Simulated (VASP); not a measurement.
# Timings for PmN: PBE and r²SCAN

The system is a crystal of composition PmN. A run at the r²SCAN level (2 atoms, 12×12×12 k mesh) finished in 6.7 min in VASP, with 1 MPI rank on an Intel Xeon 6975P-C (Granite Rapids).

Cell: 4 atoms, space group Fm-3m, edges of 3.606, 3.606 and 5.100 Å, angles of 90°, 16.58 Å³ per atom. Single point with populations, run with VASP 6.6.1. Settings: plane waves to 600 eV with PAW (N, Pm); an 8×8×6 k mesh; spin-polarised. PBE took 11 min with 1 MPI rank on an Intel Xeon Platinum 8488C (Sapphire Rapids). Result: no gap, pressure −2.1 GPa.

A busy host probably lengthened the run of PBE.

Another cell: 2 atoms, space group Fm-3m, edges of 3.592 Å, angles of 60°, 16.38 Å³ per atom. Single point with populations, computed with VASP 6.6.1. Settings: plane waves to 800 eV with PAW (N, Pm); a 12×12×12 k mesh; spin-polarised. r²SCAN took 6.7 min with 1 MPI rank on an Intel Xeon 6975P-C (Granite Rapids). Result: no gap, pressure −2.1 GPa, net moment 4.00 μB.

The time of r²SCAN includes a first step with PBE, which took 2.5 min.

Each step of the r²SCAN run was launched with `mpirun -np 1 vasp_std > vasp.out`.

Times are wall-clock times, each measured once on a shared host, where other jobs can slow it. Some runs may not have reached the lowest state. Results belong to these settings; their convergence is not shown here.
